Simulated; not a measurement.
# What r²SCAN and BHLYP cost for GaBNH3

GaBNH3 (SMILES [BH]1[NH][GaH]1) has 6 atoms, and is taken here as neutral and with spin multiplicity 3, which need not be its ground state. A run at the BHLYP-D3(BJ)/def2-mTZVPP level (94 basis functions) took 4.0 s, on 2 threads of an Arm Neoverse V1. Every run below took under ten seconds.

Neighbour distances include: Ga–N 1.95 Å, Ga–B 2.01 Å, B–N 1.37 Å, Ga–H 1.56 Å. Single point with forces, computed with an electronic-structure code. Settings: def2-mTZVPP (94 functions); unrestricted. BHLYP-D3(BJ) took 4.0 s on 2 threads of an Arm Neoverse V1. Result: energy −2006.07912 hartree, dipole 1.39 D.

Another geometry was used too. Neighbour distances include: Ga–N 1.96 Å, Ga–B 2.02 Å, B–N 1.37 Å, Ga–H 1.55 Å. Single point, run with an electronic-structure code. Settings: def2-SVP (75 functions); unrestricted; no search from other starts. r²SCAN-D4 took 5.7 s on 1 thread of an Intel Xeon at 2.5 GHz (Skylake/Cascade Lake). Result: energy −2005.76963 hartree.

The BHLYP-D3(BJ)/def2-mTZVPP run was launched with `dft run in.yaml --threads 2 --pin off --events-out ev --progress --plain --max-ram 4352MiB`.

Times are wall-clock times, each measured once on a host shared with other jobs, which makes it rough. The program was a development build of December 2026, and later builds may differ in speed. Unless noted, its times include a search for a lower state from other starts. The results hold for the settings shown, and need not be converged.
